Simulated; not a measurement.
# What PBE and PBE0 cost for Pb3F6

Pb3F6 has 9 atoms, and is taken here with a charge of −1 and with spin multiplicity 2. A run at the PBE0-D4/def2-TZVPD level (408 basis functions) needed 2.2 min, on 4 threads of an Arm Neoverse N1.

Neighbour distances: Pb–Pb 3.63 Å, Pb–F 2.28 to 2.29 Å. Single points, computed with an electronic-structure code. Settings: def2-TZVPD (408 functions); unrestricted; no search from other starts; core potential. Each run used 4 threads of an Arm Neoverse N1.

| Method | Energy (hartree) | Wall time | Notes |
| --- | --- | --- | --- |
| PBE-D4 | −1177.90712 | 30 s | started from an earlier run |
| PBE0-D4 | −1177.76691 | 2.2 min |  |

No ratio is drawn from the two times, since the runs differ in settings. The highest filled level lies above zero in at least one run, where the extra charge is then held only by the finite basis.

The PBE0-D4 run was launched with `dft run in.yaml --threads 4 --pin off --events-out ev --progress --plain --max-ram 8704MiB`.

Each time is the wall time of a single run on a shared host, where other jobs can slow it. The times of the program are those of a development build of December 2026. The results hold for the settings shown, and need not be converged.
